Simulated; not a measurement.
# C4H7BSSi: results and run times by method

C4H7BSSi (SMILES B[Si]1(S)C=CC=C1) has 14 atoms, and is taken here as neutral and with spin multiplicity 1. A run at the CCSD(T)/def2-SVP level (141 basis functions) took 30 s, on 2 threads of an Intel Xeon Platinum 8259CL (Cascade Lake). Every run below took under a minute.

Neighbour distances include: Si–S 2.15 Å, Si–C 1.88 Å, B–Si 2.00 Å, C–C 1.36 to 1.47 Å. Single points, run with an electronic-structure code. Hardware for each run: 2 threads of an Intel Xeon Platinum 8259CL (Cascade Lake).

| Method | Basis | Energy (hartree) | Correlation energy (hartree) | Wall time | Notes |
| --- | --- | --- | --- | --- | --- |
| MP2 | def2-TZVPP (337 functions) | −867.76828 | −1.01878 | 22 s | 15 frozen orbitals |
| CCSD(T) | def2-SVP (141 functions) | −867.23889 | −0.92858 | 30 s | 15 frozen orbitals |

No cost ratio is given, since the runs differ in settings.

Another geometry was used too. Neighbour distances include: Si–S 2.19 Å, Si–C 1.90 Å, B–Si 1.94 Å, C–C 1.34 to 1.45 Å. Single point, computed with an electronic-structure code. Settings: def2-SVP (141 functions); no search from other starts. r²SCAN-D4 took 3.3 s on 2 threads of an Intel Xeon Platinum 8259CL (Cascade Lake). Result: energy −868.60986 hartree, HOMO–LUMO gap 2.25 eV.

The CCSD(T)/def2-SVP run was launched with `dft run input.yaml --threads 2 --pin off --max-ram 5220MiB --events-out events.jsonl --progress --plain --runs-dir runs`.

Times are wall-clock times, each measured once on a host shared with other jobs, which makes it rough. The times of the program are those of a development build of December 2026. Unless noted, its times include a search for a lower state from other starts. The results hold for the settings shown, and need not be converged.
